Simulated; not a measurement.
# What r²SCAN and MP2 cost for C3HF3

C3HF3 (SMILES FC=C=C(F)F) has 7 atoms, and is taken here as neutral and with spin multiplicity 1. A run at the MP2/def2-TZVPP level (200 basis functions) finished in 21 s, on 1 thread of an AMD EPYC (Zen 3). Every run below took under a minute.

Neighbour distances: C–F 1.33 to 1.35 Å, C–C 1.30 Å, C–H 1.09 Å. Single points, run with an electronic-structure code. Each run used 1 thread of an AMD EPYC (Zen 3).

| Method | Basis | Energy (hartree) | Correlation energy (hartree) | HOMO–LUMO gap (eV) | Dipole (D) | Wall time | Notes |
| --- | --- | --- | --- | --- | --- | --- | --- |
| PBE0 | def2-TZVPD (240 functions) | −414.11510 | – | 7.23 | 1.40 | 32 s | also forces |
| MP2 | def2-TZVPP (200 functions) | −413.77192 | −1.19574 | – | – | 21 s | 6 frozen orbitals |
| CCSD(T) | def2-SVP (89 functions) | −413.04402 | −0.97582 | – | – | 31 s | 6 frozen orbitals |

No ratio to PBE0/def2-TZVPD is drawn for MP2/def2-TZVPP or CCSD(T)/def2-SVP, since the runs differ in settings.

Another geometry was used too. Neighbour distances: C–F 1.33 Å, C–C 1.30 Å, C–H 1.08 Å. Single point, run with an electronic-structure code. Settings: def2-SVP (89 functions); no search from other starts. r²SCAN-D4 took 5.1 s on 1 thread of an AMD EPYC (Zen 3). Result: energy −413.84462 hartree.

The MP2/def2-TZVPP run was launched with `dft run input.yaml --threads 1 --pin off --max-ram 2610MiB --events-out events.jsonl --progress --plain --runs-dir runs`.

Times are wall-clock times, each measured once on a host shared with other jobs, which makes it rough. The times of the program are those of a development build of December 2026. Unless noted, its times include a search for a lower state from other starts. The results hold for the settings shown, and need not be converged.
